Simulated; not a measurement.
The cost of calculations on FeGa31P32

The system is a supercell of composition FeGa31P32. A run at the HSE06 level (64 atoms, 1×1×1 shifted k mesh) took 54 s, on one NVIDIA GB200 GPU and 8 threads of an Arm Neoverse V2.

Cell: 64 atoms, edges of 10.877 Å, angles of 90°, 20.11 Å³ per atom. Single point with forces, populations and analysis of states, computed with an electronic-structure code. Settings: plane waves to 420 eV with PAW; a 1×1×1 shifted k mesh; spin-polarised; symmetry off. HSE06 took 54 s on one NVIDIA GB200 GPU and 8 threads of an Arm Neoverse V2. Result: largest force 1.002 eV/Å.

At one k point in this cell, the results of HSE06 may be off. The forces show that the atoms are well away from equilibrium.

Starting cell: 64 atoms, edges of 10.877 Å, angles of 90°, 20.11 Å³ per atom. Its atoms' positions may differ from those above. Relaxation of the atoms, run with an electronic-structure code. Further output: populations. Settings: plane waves to 420 eV with PAW; a 1×1×1 shifted k mesh; spin-polarised; symmetry off. PBEsol took 9.3 s on one NVIDIA GB200 GPU and 8 threads of an Arm Neoverse V2. Result: gap 0.59 eV, net moment 1.00 μB.

The HSE06 run was launched with:
    dft run in.yaml --threads 8 --pin off --max-ram 118750MiB --runs-dir r --events-out ev --progress --plain --backend cuda --devices 0, --max-vram 170GiB

Times are wall-clock times, each measured once on a shared host, where other jobs can slow it. Other jobs may have used the GPU too. The times of the program are those of a development build of December 2026. With spin, its times can include a search for a lower state. Gaps lie between the cell's highest filled and lowest empty level on the k mesh. Results belong to these settings; their convergence is not shown here.
